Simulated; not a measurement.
# Cu2H: results and run times by method

Cu2H has 3 atoms, and is taken here as neutral and with spin multiplicity 2. A run at the PBE0-D4/def2-TZVP level (96 basis functions) needed 3.6 s, on 4 threads of an Arm Neoverse N1.

Neighbour distances: Cu–Cu 2.41 Å, Cu–H 1.58 Å. Single points, computed with an electronic-structure code. Settings: def2-TZVP (96 functions); unrestricted. Each run used 4 threads of an Arm Neoverse N1.
- PBE-D4 (no search from other starts; started from an earlier run): 1.7 s; energy −3281.13280 hartree
- r²SCAN-D4 (no search from other starts; started from an earlier run): 4.6 s; energy −3281.58300 hartree
- PBE0-D4: 3.6 s; energy −3281.11385 hartree

No ratio to PBE-D4 is drawn for r²SCAN-D4 or PBE0-D4, because of different settings or a start from an earlier run.

The PBE0-D4 run was launched with `dft run in.yaml --threads 4 --pin off --events-out ev --progress --plain --max-ram 3916MiB`.

Each time is the wall time of a single run on a shared host, where other jobs can slow it. The times of the program are those of a development build of December 2026. Unless noted, its times include a search for a lower state from other starts. The results hold for the settings shown, and need not be converged.
